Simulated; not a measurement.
# Timings for SiSbNS: HF and r²SCAN

SiSbNS (SMILES N#[Si][S]#[Sb]) has 4 atoms, and is taken here as neutral and with spin multiplicity 1. A run at the r²SCAN-D4/def2-SVP level (76 basis functions) needed 3.3 s, on 1 thread of an Arm Neoverse V1. Every run below took under ten seconds.

Neighbour distances: Sb–S 2.47 Å, Si–S 2.11 Å, Si–N 1.56 Å. Single points, run with an electronic-structure code. Each one ran with 1 thread of an Arm Neoverse V1.
- r²SCAN-D4 (def2-SVP, 76 functions; no search from other starts; core potential): 3.3 s; energy −982.31905 hartree
- HF (STO-3G, 50 functions): 2.3 s; energy −6983.69081 hartree

No cost ratio is given, since the runs differ in settings.

The r²SCAN-D4/def2-SVP run was launched with `dft run input.yaml --threads 1 --pin off --max-ram 2610MiB --events-out events.jsonl --progress --plain --runs-dir runs`.

Times are wall-clock times, each measured once on a shared host, where other jobs can slow it. The program was a development build of December 2026, and later builds may differ in speed. Unless noted, its times include a search for a lower state from other starts. Results belong to these settings; their convergence is not shown here.
